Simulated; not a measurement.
# Timings for C5H4O2S: r²SCAN, CCSD(T) and more

C5H4O2S (SMILES O=Cc1coc(S)c1) has 12 atoms, and is taken here as neutral and with spin multiplicity 1. A run at the CCSD(T)/def2-SVP level (136 basis functions) finished in 75 s, on 2 threads of an Intel Xeon at 2.5 GHz (Skylake/Cascade Lake).

Neighbour distances include: C–S 1.75 Å, C–O 1.21 to 1.37 Å, C–C 1.37 to 1.46 Å, S–H 1.35 Å. Single points, run with an electronic-structure code. Hardware for each run: 2 threads of an Intel Xeon at 2.5 GHz (Skylake/Cascade Lake).
- MP2 (def2-TZVPP, 315 functions; 12 frozen orbitals): 40 s; energy −740.43667 hartree, correlation energy −1.41238 hartree
- CCSD(T) (def2-SVP, 136 functions; 12 frozen orbitals): 75 s; energy −739.71227 hartree, correlation energy −1.22226 hartree

No ratio is drawn from the two times, since the runs differ in settings.

Another geometry was used too. Neighbour distances include: C–S 1.75 Å, C–O 1.20 to 1.35 Å, C–C 1.36 to 1.45 Å, S–H 1.33 Å. Single point, run with an electronic-structure code. Settings: def2-SVP (136 functions); no search from other starts. r²SCAN-D4 took 6.0 s on 2 threads of an Intel Xeon at 2.5 GHz (Skylake/Cascade Lake). Result: energy −740.94845 hartree, HOMO–LUMO gap 3.27 eV.

The CCSD(T)/def2-SVP run was launched with `dft run input.yaml --threads 2 --pin off --max-ram 5220MiB --events-out events.jsonl --progress --plain --runs-dir runs`.

Each time is the wall time of a single run on a shared host, where other jobs can slow it. The program was a development build of December 2026, and later builds may differ in speed. Unless noted, its times include a search for a lower state from other starts. Results belong to these settings; their convergence is not shown here.
